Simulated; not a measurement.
# What r²SCAN and PBE0 cost for C3HP

C3HP (SMILES C#CC#P) has 5 atoms, and is taken here as neutral and with spin multiplicity 3, which need not be its ground state. A run at the PBE0/def2-TZVPD level (163 basis functions) took 37 s, on 1 thread of an AMD EPYC 7R43 (Zen 3). Every run below took under a minute.

Neighbour distances: C–P 1.56 Å, C–C 1.22 to 1.36 Å, C–H 1.07 Å. Single point, computed with an electronic-structure code. Settings: def2-TZVPD (163 functions); unrestricted. PBE0 took 37 s on 1 thread of an AMD EPYC 7R43 (Zen 3). Result: energy −455.83464 hartree.

Another geometry was used too. Neighbour distances: C–P 1.56 Å, C–C 1.21 to 1.34 Å, C–H 1.05 Å. Single point, computed with an electronic-structure code. Settings: def2-SVP (65 functions); unrestricted; no search from other starts. r²SCAN-D4 took 14 s on 1 thread of an AMD EPYC 7R43 (Zen 3). Result: energy −455.77165 hartree.

The PBE0/def2-TZVPD run was launched with `dft run input.yaml --threads 1 --pin off --max-ram 2610MiB --events-out events.jsonl --progress --plain --runs-dir runs`.

Times are wall-clock times, each measured once on a shared host, where other jobs can slow it. The program was a development build of December 2026, and later builds may differ in speed. Unless noted, its times include a search for a lower state from other starts. Results belong to these settings; their convergence is not shown here.
